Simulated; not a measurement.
The cost of calculations on Cu9I9

The system is a slab of composition Cu9I9. A run at the HSE06 level (18 atoms, 6×4×1 k mesh) took 28 min, on 4 threads of an Intel Xeon Platinum 8488C (Sapphire Rapids).

Cell: 18 atoms, edges of 4.297, 6.078 and 31.190 Å, angles of 90°. Single points, run with an electronic-structure code. Settings: plane waves to 420 eV with PAW (an earlier set); no spin polarisation. Hardware for each run: 4 threads of an Intel Xeon Platinum 8488C (Sapphire Rapids).

Method  k mesh  Gap (eV)  Wall time  Notes
PBE     10×8×1  1.34      3.7 min    also forces and fields on a grid
HSE06   6×4×1   2.78      28 min

No cost ratio is given, since the runs differ in settings.

Another structure of this composition, at the start: 18 atoms, edges of 4.227, 5.978 and 30.908 Å, angles of 90°. Relaxation of the atoms, computed with an electronic-structure code. Settings: plane waves to 500 eV with PAW (an earlier set); a 5×4×1 k mesh; no spin polarisation. r²SCAN+rVV10 took 8.8 min on 4 threads of an Intel Xeon 6975P-C (Granite Rapids). Result: gap 1.87 eV.

The HSE06 run was launched with:
    dft run input.yaml --threads 4 --pin off --max-ram 12288MiB --backend cpu --events-out ev --progress --plain --runs-dir out

Each time is the wall time of a single run on a shared host, where other jobs can slow it. The program was a development build of December 2026, and later builds may differ in speed. Gaps lie between the cell's highest filled and lowest empty level on the k mesh. The results hold for the settings shown, and need not be converged.
